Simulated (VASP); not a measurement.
# Si21H11F3: results and run times by method

The system is a slab of composition Si21H11F3. A run at the r²SCAN level (35 atoms, 2×2×1 k mesh) finished in 55 min in VASP, with 1 MPI rank on an Intel Xeon.

Cell: 35 atoms, edges of 7.679, 7.679 and 20.554 Å, angles of 90°. Single point with forces, stress and fields on a grid, run with VASP 6.6.1. Settings: plane waves to 520 eV with PAW (F, H, Si); a 1×1×1 k mesh; no spin polarisation. PBE took 10 min with 1 MPI rank on an Intel Xeon Platinum 8259CL (Cascade Lake). Result: largest force 3.300 eV/Å.

The forces show that the atoms are well away from equilibrium.

Another structure of this composition: 35 atoms, edges of 7.679, 7.679 and 18.798 Å, angles of 90°. Single point with forces and stress, run with VASP 6.6.1. Settings: plane waves to 580 eV with PAW (F, H, Si); a 2×2×1 k mesh; no spin polarisation. r²SCAN took 55 min with 1 MPI rank on an Intel Xeon. Result: gap 1.17 eV, largest force 3.206 eV/Å.

The forces show that the atoms are well away from equilibrium. The time of r²SCAN includes a first step with PBE, which took 19 min.

Each step of the r²SCAN run was launched with `mpirun -np 1 vasp_std > vasp.out`.

Times are wall-clock times, each measured once on a shared host, where other jobs can slow it. Gaps lie between the cell's highest filled and lowest empty level on the k mesh. The 1×1×1 mesh is coarse, and a denser one would cost more. The results hold for the settings shown, and need not be converged.
